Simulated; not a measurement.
What HF and r²SCAN cost for C2H6AlO

C2H6AlO (SMILES CC[O][AlH]) has 10 atoms, and is taken here as neutral and with spin multiplicity 2. A run at the r²SCAN-D4/def2-SVP level (90 basis functions) took 5.4 s, on 1 thread of an Arm Neoverse V1. Every run below took under ten seconds.

Neighbour distances include: Al–O 1.65 Å, C–O 1.40 Å, C–C 1.52 Å, Al–H 1.59 Å. Single points, run with an electronic-structure code. Settings: unrestricted. Each one ran with 1 thread of an Arm Neoverse V1.

Method     Basis                    Energy (hartree)  Wall time  Notes
r²SCAN-D4  def2-SVP (90 functions)  −397.15491        5.4 s      no search from other starts
HF         STO-3G (30 functions)    −391.10929        0.22 s

No cost ratio is given, since the runs differ in settings.

The r²SCAN-D4/def2-SVP run was launched with:
    dft run input.yaml --threads 1 --pin off --max-ram 2610MiB --events-out events.jsonl --progress --plain --runs-dir runs

Times are wall-clock times, each measured once on a host shared with other jobs, which makes it rough. The program was a development build of December 2026, and later builds may differ in speed. Unless noted, its times include a search for a lower state from other starts. The results hold for the settings shown, and need not be converged.
